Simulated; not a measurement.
# W2CN4: results and run times by method

The system is a crystal of composition W2CN4. A run at the r²SCAN level (7 atoms, 8×12×6 k mesh) finished in 1.9 min, on 1 thread of an AMD EPYC 7R43 (Zen 3). Every run below took under ten minutes.

Cell: 7 atoms, space group Pm, edges of 5.410, 2.878 and 6.192 Å, angles of 90°, 111.5° and 90°, 12.81 Å³ per atom. Single points with forces and stress, computed with an electronic-structure code. Settings: an 8×12×6 k mesh; no spin polarisation. Each one ran with 1 thread of an AMD EPYC 7R43 (Zen 3).

| Method | Basis | Gap (eV) | Pressure (GPa) | Largest force (eV/Å) | Wall time | Notes |
| --- | --- | --- | --- | --- | --- | --- |
| PBE | PAW, 420 eV | 0.09 | 0.0 | 0.008 | 6.0 min | also bands on a path, DOS, Bader charges and populations |
| r²SCAN | PAW, 500 eV | 0.13 | −4.3 | 0.306 | 1.9 min |  |

No cost ratio is given, since the runs differ in settings.

The r²SCAN run was launched with `dft run input.yaml --threads 1 --pin off --max-ram 2560MiB --backend cpu --events-out ev --progress --plain --runs-dir out`.

Each time is the wall time of a single run on a host shared with other jobs, which makes it rough. The times of the program are those of a development build of December 2026. Gaps are read on the k mesh, which can miss the band edges. Results belong to these settings; their convergence is not shown here.
